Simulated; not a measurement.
# The cost of calculations on HfH4

The system is a periodic cell of composition HfH4. A run at the r²SCAN level (10 atoms, 6×6×6 k mesh) needed 23 s, on 1 thread of an Intel Xeon 6975P-C (Granite Rapids).

Cell: 10 atoms, edges of 5.056, 4.991 and 5.071 Å, angles of 63.9°, 71.1° and 64.3°, 10.22 Å³ per atom. Single points with forces and stress, run with an electronic-structure code. Settings: a 6×6×6 k mesh; no spin polarisation. Each one ran with 1 thread of an Intel Xeon 6975P-C (Granite Rapids).

| Method | Basis | Gap (eV) | Pressure (GPa) | Largest force (eV/Å) | Wall time | Notes |
| --- | --- | --- | --- | --- | --- | --- |
| PBE | PAW, 420 eV | 2.15 | 0.0 | 0.001 | 1.8 min | also bands on a path, DOS, Bader charges and populations |
| r²SCAN | PAW, 500 eV | 2.47 | −1.6 | 0.098 | 23 s |  |

No ratio is drawn from the two times, since the runs differ in settings.

The r²SCAN run was launched with `dft run input.yaml --threads 1 --pin off --max-ram 2560MiB --backend cpu --events-out ev --progress --plain --runs-dir out`.

Times are wall-clock times, each measured once on a shared host, where other jobs can slow it. The program was a development build of December 2026, and later builds may differ in speed. Gaps are read on the k mesh, which can miss the band edges. Results belong to these settings; their convergence is not shown here.
